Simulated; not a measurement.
# C2FNaO: results and run times by method

C2FNaO has 5 atoms, and is taken here with a charge of −1 and with spin multiplicity 2. A run at the CCSD(T)/def2-SVPD level (104 basis functions) needed 50 s, on 2 threads of an Arm Neoverse V1. Every run below took under a minute.

Neighbour distances: Na–C 2.43 Å, C–F 1.38 Å, C–O 1.20 Å, C–C 1.30 Å. Single points, computed with an electronic-structure code. Settings: unrestricted. Hardware for each run: 2 threads of an Arm Neoverse V1.

| Method | Basis | Energy (hartree) | Correlation energy (hartree) | Wall time | Notes |
| --- | --- | --- | --- | --- | --- |
| PBE0 | def2-TZVPD (189 functions) | −413.27549 | – | 11 s | also forces |
| MP2 | def2-TZVPPD (189 functions) | −412.90126 | −0.95990 | 14 s | 5 frozen orbitals |
| CCSD(T) | def2-SVPD (104 functions) | −412.28234 | −0.69128 | 50 s | 5 frozen orbitals |

No ratio to PBE0/def2-TZVPD is drawn for MP2/def2-TZVPPD or CCSD(T)/def2-SVPD, since the runs differ in settings. The highest filled level lies above zero in at least one run, where the extra charge is then held only by the finite basis.

The CCSD(T)/def2-SVPD run was launched with `dft run input.yaml --threads 2 --pin off --max-ram 4350MiB --events-out events.jsonl --progress --plain --runs-dir runs`.

Times are wall-clock times, each measured once on a host shared with other jobs, which makes it rough. The program was a development build of December 2026, and later builds may differ in speed. Unless noted, its times include a search for a lower state from other starts. Results belong to these settings; their convergence is not shown here.
